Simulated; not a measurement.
# The cost of calculations on La36O54Cl

The system is a supercell of composition La36O54Cl. A run at the r²SCAN level (91 atoms, 1×1×1 k mesh) finished in 72 s, on 8 threads of an Intel Xeon Platinum 8488C (Sapphire Rapids). Every run below took under five minutes.

Cell: 91 atoms, edges of 11.822, 11.822 and 12.376 Å, angles of 90°, 90° and 120°, 16.46 Å³ per atom. Single points with forces, computed with an electronic-structure code. Settings: a 1×1×1 k mesh; spin-polarised; total moment held.
- PBE (plane waves to 420 eV with PAW (an earlier set); started from an earlier run): 15 s on 8 threads of an Intel Xeon Platinum 8488C (Sapphire Rapids); gap 0.21 eV, largest force 0.036 eV/Å, net moment 1.00 μB
- r²SCAN (plane waves to 500 eV with PAW (an earlier set)): 72 s on 8 threads of an Intel Xeon Platinum 8488C (Sapphire Rapids); gap 0.34 eV, largest force 0.127 eV/Å, net moment 1.00 μB
- r²SCAN (plane waves to 500 eV with PAW (an earlier set)): 15 s on one NVIDIA H100 GPU and 4 threads of an AMD EPYC 7R13 (Zen 3); gap 0.34 eV, largest force 0.127 eV/Å, net moment 1.00 μB

No ratio to PBE is drawn for r²SCAN (CPU) or r²SCAN (GPU), since the runs differ in hardware or settings.

The r²SCAN (CPU) run was launched with `dft run input.yaml --threads 8 --pin off --max-ram 19783MiB --backend cpu --events-out ev --progress --plain --runs-dir out`.

Times are wall-clock times, each measured once on a host shared with other jobs, which makes it rough. Other jobs may have used the GPU too. The program was a development build of December 2026, and later builds may differ in speed. With spin, its times can include a search for a lower state. Gaps lie between the cell's highest filled and lowest empty level on the k mesh. Results belong to these settings; their convergence is not shown here.
